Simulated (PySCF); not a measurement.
# Timings for C6H8ClN: ωB97X and PBE0

C6H8ClN (SMILES CN1C=CCC(Cl)=C1) has 16 atoms, and is taken here as neutral and with spin multiplicity 1. An NMR calculation at the PBE0/pcSseg-1 level (183 basis functions) took 22 s in PySCF, on 1 thread of an Arm Neoverse V1. Every run below took under a minute.

Neighbour distances: C–Cl 1.74 Å, C–N 1.38 to 1.44 Å, C–C 1.34 to 1.50 Å, C–H 1.09 to 1.11 Å. NMR calculation, computed with PySCF 2.14.0 (with in-house routines). Settings: pcSseg-1 (183 functions); density fitting. PBE0 took 22 s on 1 thread of an Arm Neoverse V1. Result: mean C shielding 90.0 ppm, mean H shielding 27.53 ppm, HOMO–LUMO gap 5.22 eV.

The geometry is the same as above. Single point, computed with PySCF 2.14.0 (with in-house routines). Settings: ma-def2-SVP (188 functions); density fitting; continuum solvent, dichloromethane. ωB97X-D3(BJ) took 12 s on 1 thread of an Arm Neoverse V1. Result: energy −748.18437 hartree, HOMO–LUMO gap 9.30 eV, dipole 3.95 D.

Each time is the wall time of a single run on a shared host, where other jobs can slow it. Results belong to these settings; their convergence is not shown here.
